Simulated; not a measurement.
How long does r²SCAN take for SnCl2?

The system is a crystal of composition SnCl2. A relaxation of cell and atoms at the r²SCAN+rVV10 level (6 atoms, 6×6×6 k mesh) took 2.0 min, on 2 threads of an Arm Neoverse V2. Every run below took under five minutes.

Starting cell: 6 atoms, space group I4_1/amd, edges of 7.512 Å, angles of 136.5°, 136.5° and 63.3°, 33.11 Å³ per atom. Relaxation of cell and atoms, run with an electronic-structure code. Further output: fields on a grid. Settings: plane waves to 500 eV with PAW; a 6×6×6 k mesh; no spin polarisation. r²SCAN+rVV10 took 2.0 min on 2 threads of an Arm Neoverse V2. Result: relaxed volume 31.90 Å³/atom, gap 1.91 eV.

Starting cell: 6 atoms, space group I4_1/amd, edges of 6.883 Å, angles of 139.4°, 139.4° and 58.8°, 22.82 Å³ per atom. Relaxation of cell and atoms, run with an electronic-structure code. Settings: plane waves to 420 eV with PAW; a 6×6×6 k mesh; no spin polarisation. PBEsol took 34 s on 2 threads of an Arm Neoverse V2. Result: relaxed volume 33.11 Å³/atom, gap 1.82 eV.

The r²SCAN+rVV10 run was launched with:
    dft run input.yaml --threads 2 --pin off --max-ram 2211MiB --backend cpu --events-out ev --progress --plain --runs-dir out

Times are wall-clock times, each measured once on a host shared with other jobs, which makes it rough. The program was a development build of December 2026, and later builds may differ in speed. Gaps are read on the k mesh, which can miss the band edges. Results belong to these settings; their convergence is not shown here.
